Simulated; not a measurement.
# How long does PBE0 take for CSZn2?

CSZn2 has 4 atoms, and is taken here as neutral and with spin multiplicity 3, which need not be its ground state. A run at the PBE0/def2-TZVPD level (185 basis functions) took 32 s, on 2 threads of an Intel Xeon 6975P-C (Granite Rapids). Every run below took under a minute.

Neighbour distances: Zn–Zn 2.62 Å, Zn–S 2.81 Å, Zn–C 2.23 Å, C–S 1.58 Å. Single point, computed with an electronic-structure code. Settings: def2-TZVPD (185 functions); unrestricted. PBE0 took 32 s on 2 threads of an Intel Xeon 6975P-C (Granite Rapids). Result: energy −3994.30096 hartree.

Another geometry was used too. Neighbour distances: Zn–Zn 2.55 Å, Zn–S 2.72 Å, Zn–C 2.17 Å, C–S 1.57 Å. Single point, computed with an electronic-structure code. Settings: def2-SVP (94 functions); unrestricted; no search from other starts. r²SCAN-D4 took 3.3 s on 2 threads of an Intel Xeon 6975P-C (Granite Rapids). Result: energy −3994.20440 hartree.

The PBE0/def2-TZVPD run was launched with `dft run input.yaml --threads 2 --pin off --max-ram 4350MiB --events-out events.jsonl --progress --plain --runs-dir runs`.

Each time is the wall time of a single run on a shared host, where other jobs can slow it. The program was a development build of December 2026, and later builds may differ in speed. Unless noted, its times include a search for a lower state from other starts. The results hold for the settings shown, and need not be converged.
